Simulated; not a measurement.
What HF and r²SCAN cost for C2SSi

C2SSi has 4 atoms, and is taken here as neutral and with spin multiplicity 1. A run at the r²SCAN-D4/def2-SVP level (64 basis functions) finished in 1.7 s, on 1 thread of an Arm Neoverse V1.

Neighbour distances: C–S 1.77 to 1.85 Å, Si–C 1.79 Å, C–C 1.36 Å. Single points, computed with an electronic-structure code. Hardware for each run: 1 thread of an Arm Neoverse V1.

Method     Basis                    Energy (hartree)  Wall time  Notes
r²SCAN-D4  def2-SVP (64 functions)  −763.33108        1.7 s      no search from other starts
HF         STO-3G (28 functions)    −753.33349        0.14 s

No ratio is drawn from the two times, since the runs differ in settings.

The r²SCAN-D4/def2-SVP run was launched with:
    dft run input.yaml --threads 1 --pin off --max-ram 2610MiB --events-out events.jsonl --progress --plain --runs-dir runs

Times are wall-clock times, each measured once on a shared host, where other jobs can slow it. The program was a development build of December 2026, and later builds may differ in speed. Unless noted, its times include a search for a lower state from other starts. Results belong to these settings; their convergence is not shown here.
